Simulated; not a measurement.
# AlSiH3O: results and run times by method

AlSiH3O (SMILES [OH+]1[Al][SiH2]1) has 6 atoms, and is taken here with a charge of +1 and with spin multiplicity 2. A run at the CCSD(T)/def2-SVP level (65 basis functions) finished in 9.6 s, on 1 thread of an Intel Xeon at 2.5 GHz (Skylake/Cascade Lake). Every run below took under a minute.

Neighbour distances include: Al–Si 2.60 Å, Si–O 1.77 Å, Al–O 1.97 Å, Si–H 1.47 Å. Single points, computed with an electronic-structure code. Settings: unrestricted. Each one ran with 1 thread of an Intel Xeon at 2.5 GHz (Skylake/Cascade Lake).
- MP2 (def2-TZVPP, 157 functions; 11 frozen orbitals): 20 s; energy −607.67328 hartree, correlation energy −0.38878 hartree
- CCSD(T) (def2-SVP, 65 functions; 11 frozen orbitals): 9.6 s; energy −607.35107 hartree, correlation energy −0.35205 hartree

No ratio is drawn from the two times, since the runs differ in settings.

The CCSD(T)/def2-SVP run was launched with `dft run input.yaml --threads 1 --pin off --max-ram 2610MiB --events-out events.jsonl --progress --plain --runs-dir runs`.

Times are wall-clock times, each measured once on a host shared with other jobs, which makes it rough. The program was a development build of December 2026, and later builds may differ in speed. Unless noted, its times include a search for a lower state from other starts. The results hold for the settings shown, and need not be converged.
